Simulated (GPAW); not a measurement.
# How long does r²SCAN take for Au4Ag3?

The system is a slab of composition Au4Ag3. A run at the r²SCAN level (7 atoms, 10×10×1 k mesh) needed 5.3 min in GPAW, on 1 thread of an Intel Xeon Platinum 8375C (Ice Lake). Every run below took under ten minutes.

Cell: 7 atoms, edges of 2.915, 2.915 and 29.192 Å, angles of 90°, 90° and 120°. Single points with forces, computed with GPAW 26.7.0. Settings: plane waves to 450 eV with PAW; a 10×10×1 k mesh; no spin polarisation. Each one ran with 1 thread of an Intel Xeon Platinum 8375C (Ice Lake).

| Method | Gap (eV) | Largest force (eV/Å) | Wall time |
| --- | --- | --- | --- |
| PBE | none | 0.148 | 2.4 min |
| r²SCAN | none | 0.078 | 5.3 min |

On like hardware and at like settings, r²SCAN took about 2.2 times as long as PBE.

The r²SCAN run was launched with `OMP_NUM_THREADS=1 python run.py`.

Times are wall-clock times, each measured once on a host shared with other jobs, which makes it rough. The results hold for the settings shown, and need not be converged.
